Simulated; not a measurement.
# What PBE and PBE0 cost for BCl2F

BCl2F has 4 atoms, and is taken here with a charge of −1 and with spin multiplicity 2. A run at the PBE0-D4/def2-TZVPD level (169 basis functions) needed 7.5 s, on 4 threads of an Intel Xeon 6975P-C (Granite Rapids), building on an earlier run. Every run below took under ten seconds.

Neighbour distances: B–Cl 1.74 Å, B–F 1.31 Å. Single points, run with an electronic-structure code. Settings: def2-TZVPD (169 functions); unrestricted; no search from other starts; started from an earlier run. Each run used 4 threads of an Intel Xeon 6975P-C (Granite Rapids).

| Method | Energy (hartree) | Wall time |
| --- | --- | --- |
| PBE-D4 | −1044.79532 | 3.1 s |
| r²SCAN-D4 | −1045.17912 | 7.0 s |
| PBE0-D4 | −1044.86641 | 7.5 s |

No ratio to PBE-D4 is drawn for r²SCAN-D4 or PBE0-D4, because of a start from an earlier run. The highest filled level lies above zero in at least one run, where the extra charge is then held only by the finite basis.

The PBE0-D4 run was launched with `dft run in.yaml --threads 4 --pin off --events-out ev --progress --plain --max-ram 3916MiB`.

Each time is the wall time of a single run on a shared host, where other jobs can slow it. The program was a development build of December 2026, and later builds may differ in speed. The results hold for the settings shown, and need not be converged.
